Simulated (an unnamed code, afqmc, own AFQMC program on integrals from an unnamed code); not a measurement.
# The cost of calculations on Si2NH5Cl

Si2NH5Cl has 9 atoms, and is taken here with a charge of +1 and with spin multiplicity 1.

Neighbour distances: Si–Cl 2.08 Å, Si–N 1.73 to 1.75 Å, Si–H 1.49 to 1.50 Å, N–H 1.02 Å. The geometry need not be a minimum. Single points, run with the unnamed code.

| Method | Basis | Energy (hartree) | Correlation energy (hartree) | Wall time | Hardware | Notes |
| --- | --- | --- | --- | --- | --- | --- |
| PBE | def2-TZVP (172 functions) | −1096.20147 | – | 10 s | 1 thread, AMD EPYC 7R13 (Zen 3) | unrestricted |
| r²SCAN | def2-TZVP (172 functions) | −1096.64427 | – | 21 s | 1 thread, AMD EPYC 7R13 (Zen 3) | unrestricted |
| HF | def2-TZVP (172 functions) | −1094.56677 | – | 2.0 s | 1 × NVIDIA H100 + 1 thread, AMD EPYC 7R13 (Zen 3) | unrestricted |
| B3LYP | def2-TZVP (172 functions) | −1096.81974 | – | 10 s | 1 thread, AMD EPYC 7R13 (Zen 3) | unrestricted |
| PBE0 | def2-TZVP (172 functions) | −1096.29466 | – | 10 s | 1 thread, AMD EPYC 7R13 (Zen 3) | unrestricted |
| ωB97M-V | def2-TZVP (172 functions) | −1096.66710 | – | 25 s | 1 thread, AMD EPYC 7R13 (Zen 3) | unrestricted |
| B2PLYP | def2-TZVP (172 functions) | −1096.34094 | – | 20 s | 1 thread, AMD EPYC 7R13 (Zen 3) | 16 frozen orbitals; unrestricted |
| CCSD(T) | def2-TZVPP (227 functions) | −1095.27336 | −0.70451 | 9.5 s | 1 × NVIDIA H100 + 1 thread, AMD EPYC 7R13 (Zen 3) | 16 frozen orbitals |
| CCSD(T) | def2-QZVPP (417 functions) | −1095.35531 | −0.75258 | 20 s | 1 × NVIDIA H100 + 1 thread, AMD EPYC 7R13 (Zen 3) | 16 frozen orbitals |

No ratio to PBE/def2-TZVP is drawn for the higher levels, because of different hardware or settings or searches for a lower state.

The geometry is the same as above. Single point, run with afqmc (an in-house AFQMC program). Settings: def2-TZVP (172 functions); 24 correlated electrons; integrals made beforehand. AFQMC/CISD (phaseless, with the CISD trial state; statistical error 0.42 millihartree) result: energy −1095.25735 hartree.

The AFQMC/CISD/def2-TZVP run was launched with `afqmc ham --method phaseless --trial cisd --walkers 800 --populations 20 --least-time 60 --time-step 0.005 --steps-per-block 50 --equilibration-blocks 28 --max-blocks 4000 --target-error 0.0003 --factor-cut 1e-05 --seed 4545 --release-times 0.21,0.42,0.63,0.9 --release-step 0.03 --release-every 5 --taylor-order 6`.

Times are wall-clock times, each measured once on a shared host, where other jobs can slow it. Other jobs may have used the GPU too. The times of the unnamed code are those of a development build of December 2026. Unless noted, its times include a search for a lower state from other starts. Results belong to these settings; their convergence is not shown here.
